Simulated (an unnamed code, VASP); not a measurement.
# What r²SCAN cost for Si6H2S2

The system is a slab of composition Si6H2S2. A relaxation of the atoms at the r²SCAN level (10 atoms, 9×9×1 k mesh) took 5.3 min in the unnamed code, on 2 threads of an Intel Xeon Platinum 8488C (Sapphire Rapids).

Starting cell: 10 atoms, edges of 3.850, 3.850 and 25.772 Å, angles of 90°, 90° and 120°. Relaxation of the atoms, run with the unnamed code. Further output: fields on a grid. Settings: plane waves to 500 eV with PAW; a 9×9×1 k mesh; no spin polarisation. r²SCAN took 5.3 min on 2 threads of an Intel Xeon Platinum 8488C (Sapphire Rapids). Result: gap 0.92 eV.

Another structure of this composition: 10 atoms, edges of 3.868, 3.868 and 25.806 Å, angles of 90°, 90° and 120°. Single point with forces and stress, run with VASP 6.6.1. Settings: plane waves to 400 eV with PAW (H, S, Si); a 9×9×1 k mesh; no spin polarisation; PBE. Result: gap 0.75 eV, largest force 0.041 eV/Å.

The r²SCAN run was launched with `dft run input.yaml --threads 2 --pin off --max-ram 5120MiB --backend cpu --events-out ev --progress --plain --runs-dir out`.

Each time is the wall time of a single run on a shared host, where other jobs can slow it. The times of the unnamed code are those of a development build of December 2026. Gaps lie between the cell's highest filled and lowest empty level on the k mesh. The results hold for the settings shown, and need not be converged.
